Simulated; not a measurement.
# What r²SCAN and CCSD(T) cost for GaAlSiAsH

GaAlSiAsH (SMILES [Ga+]1[Al]2[As]=[SiH-]12) has 5 atoms, and is taken here as neutral and with spin multiplicity 1. A run at the CCSD(T)/def2-SVP level (105 basis functions) took 9.6 s, on 1 thread of an Intel Xeon 6975P-C (Granite Rapids).

Neighbour distances include: Si–As 2.24 Å, Al–As 2.42 Å, Ga–Si 2.82 Å, Ga–Al 2.77 Å. Single points, computed with an electronic-structure code. Each run used 1 thread of an Intel Xeon 6975P-C (Granite Rapids).

| Method | Basis | Energy (hartree) | Correlation energy (hartree) | Wall time | Notes |
| --- | --- | --- | --- | --- | --- |
| MP2 | def2-TZVPP (194 functions) | −4689.52732 | −0.64848 | 7.8 s | 28 frozen orbitals |
| CCSD(T) | def2-SVP (105 functions) | −4688.78040 | −0.61581 | 9.6 s | 28 frozen orbitals |

No ratio is drawn from the two times, since the runs differ in settings.

Another geometry was used too. Neighbour distances include: Si–As 2.28 Å, Al–As 2.38 Å, Ga–Si 2.78 Å, Ga–Al 2.72 Å. Single point, run with an electronic-structure code. Settings: def2-SVP (105 functions); no search from other starts. r²SCAN-D4 took 2.0 s on 1 thread of an Intel Xeon 6975P-C (Granite Rapids). Result: energy −4692.50085 hartree, HOMO–LUMO gap 1.48 eV.

The CCSD(T)/def2-SVP run was launched with `dft run input.yaml --threads 1 --pin off --max-ram 2610MiB --events-out events.jsonl --progress --plain --runs-dir runs`.

Each time is the wall time of a single run on a host shared with other jobs, which makes it rough. The times of the program are those of a development build of December 2026. Unless noted, its times include a search for a lower state from other starts. The results hold for the settings shown, and need not be converged.
